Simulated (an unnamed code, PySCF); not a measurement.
# How long does B3LYP take for C5H8FN?

C5H8FN (SMILES N=CC1CCC1F) has 15 atoms, and is taken here as neutral and with spin multiplicity 1. An NMR calculation at the B3LYP/pcSseg-1 level (159 basis functions) finished in 25 s in PySCF, on 1 thread of an Arm Neoverse N1.

Neighbour distances include: C–F 1.37 Å, C–N 1.25 Å, C–C 1.49 to 1.55 Å, N–H 1.02 Å. Single points, run with the unnamed code. Hardware for each run: 4 threads of an Arm Neoverse V1.

| Method | Basis | Energy (hartree) | Notes |
| --- | --- | --- | --- |
| r²SCAN-D4 | def2-SVP (138 functions) | −349.43673 | no search from other starts |
| HF | STO-3G (43 functions) | −343.41100 |  |

Neighbour distances include: C–F 1.37 Å, C–N 1.25 Å, C–C 1.49 to 1.55 Å, N–H 1.02 Å. NMR calculation, run with PySCF 2.14.0 (with in-house routines). Settings: pcSseg-1 (159 functions); density fitting. B3LYP took 25 s on 1 thread of an Arm Neoverse N1. Result: mean C shielding 106.4 ppm, mean H shielding 27.56 ppm, HOMO–LUMO gap 6.65 eV.

The r²SCAN-D4/def2-SVP run was launched with `dft run input.yaml --threads 4 --pin off --max-ram 7830MiB --events-out events.jsonl --progress --plain --runs-dir runs`.

Each time is the wall time of a single run on a host shared with other jobs, which makes it rough. The unnamed code was a development build of December 2026. The results hold for the settings shown, and need not be converged.
